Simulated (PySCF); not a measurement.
# How long does HSE06 take for C8H8N2?

C8H8N2 (SMILES Cc1cccc2cn[nH]c12) has 18 atoms, and is taken here as neutral and with spin multiplicity 1. An NMR calculation at the HSE06/pcSseg-1 level (210 basis functions) took 74 s in PySCF, on 1 thread of an Arm Neoverse V1. Every run below took under five minutes.

Neighbour distances include: N–N 1.34 Å, C–N 1.31 to 1.36 Å, C–C 1.37 to 1.50 Å, N–H 1.01 Å. NMR calculations, computed with PySCF 2.14.0 (with in-house routines). Settings: pcSseg-1 (210 functions); density fitting. Each one ran with 1 thread of an Arm Neoverse V1.
- HSE06: 74 s; mean C shielding 69.3 ppm, mean H shielding 25.66 ppm, HOMO–LUMO gap 4.89 eV
- PBE0: 35 s; mean C shielding 70.2 ppm, mean H shielding 25.64 ppm, HOMO–LUMO gap 5.65 eV

Times are wall-clock times, each measured once on a shared host, where other jobs can slow it. Results belong to these settings; their convergence is not shown here.
